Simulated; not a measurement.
Timings for C3H7F3O2Si: r²SCAN and PBE0

C3H7F3O2Si (SMILES CCOCO[Si](F)(F)F) has 16 atoms, and is taken here as neutral and with spin multiplicity 3, which need not be its ground state. A run at the PBE0/def2-SVPD level (255 basis functions) took 44 s, on 4 threads of an Arm Neoverse V1.

Neighbour distances include: Si–F 1.59 to 1.60 Å, Si–O 1.61 Å, C–O 1.37 to 1.42 Å, C–C 1.51 Å. Single point, run with an electronic-structure code. Settings: def2-SVPD (255 functions); unrestricted. PBE0 took 44 s on 4 threads of an Arm Neoverse V1. Result: energy −856.75498 hartree.

Another geometry was used too. Neighbour distances include: Si–F 1.57 to 1.58 Å, Si–O 1.58 Å, C–O 1.36 to 1.43 Å, C–C 1.52 Å. Single point, computed with an electronic-structure code. Settings: def2-SVP (165 functions); unrestricted; no search from other starts. r²SCAN-D4 took 7.5 s on 4 threads of an Arm Neoverse V1. Result: energy −857.10182 hartree.

The PBE0/def2-SVPD run was launched with:
    dft run input.yaml --threads 4 --pin off --max-ram 7830MiB --events-out events.jsonl --progress --plain --runs-dir runs

Each time is the wall time of a single run on a host shared with other jobs, which makes it rough. The program was a development build of December 2026, and later builds may differ in speed. Unless noted, its times include a search for a lower state from other starts. Results belong to these settings; their convergence is not shown here.
